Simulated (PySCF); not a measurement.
# The cost of calculations on C7H8FN

C7H8FN (SMILES N#CC1CCC2(F)CC12) has 17 atoms, and is taken here as neutral and with spin multiplicity 1. A TDDFT calculation at the PBE0/def2-SVPD level (247 basis functions) took 91 s in PySCF, on 1 thread of an Arm Neoverse N1. Every run below took under five minutes.

Neighbour distances: C–F 1.36 Å, C–N 1.14 Å, C–C 1.44 to 1.55 Å, C–H 1.08 to 1.10 Å. TDDFT calculations with polarisability, computed with PySCF 2.14.0 (with in-house routines). Settings: def2-SVPD (247 functions); density fitting. Hardware for each run: 1 thread of an Arm Neoverse N1.

| Method | Lowest singlet excitation (eV) | HOMO–LUMO gap (eV) | Wall time | Notes |
| --- | --- | --- | --- | --- |
| OLYP | 6.20 | 6.18 | 90 s | 1 singlet and 2 triplets |
| PBE0 | 7.48 | 8.62 | 91 s | 6 singlets and 2 triplets |

No ratio is drawn from the two times, since the runs differ in settings.

Each time is the wall time of a single run on a shared host, where other jobs can slow it. Results belong to these settings; their convergence is not shown here.
